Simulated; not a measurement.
# What HF and r²SCAN cost for CH6B2N

CH6B2N (SMILES B=[NH+]BC) has 10 atoms, and is taken here with a charge of +1 and with spin multiplicity 1. A run at the r²SCAN-D4/def2-SVP level (86 basis functions) needed 0.60 s, on 2 threads of an Intel Xeon 6975P-C (Granite Rapids). Every run below took under ten seconds.

Neighbour distances include: B–N 1.30 to 1.52 Å, B–C 1.54 Å, N–H 1.02 Å, C–H 1.09 Å. Single points, computed with an electronic-structure code. Each one ran with 2 threads of an Intel Xeon 6975P-C (Granite Rapids).

| Method | Basis | Energy (hartree) | HOMO–LUMO gap (eV) | Wall time | Notes |
| --- | --- | --- | --- | --- | --- |
| r²SCAN-D4 | def2-SVP (86 functions) | −145.70338 | 5.12 | 0.60 s | no search from other starts |
| HF | STO-3G (26 functions) | −143.22391 | – | 0.08 s |  |

No ratio is drawn from the two times, since the runs differ in settings.

The r²SCAN-D4/def2-SVP run was launched with `dft run input.yaml --threads 2 --pin off --max-ram 4350MiB --events-out events.jsonl --progress --plain --runs-dir runs`.

Each time is the wall time of a single run on a host shared with other jobs, which makes it rough. The program was a development build of December 2026, and later builds may differ in speed. Unless noted, its times include a search for a lower state from other starts. The results hold for the settings shown, and need not be converged.
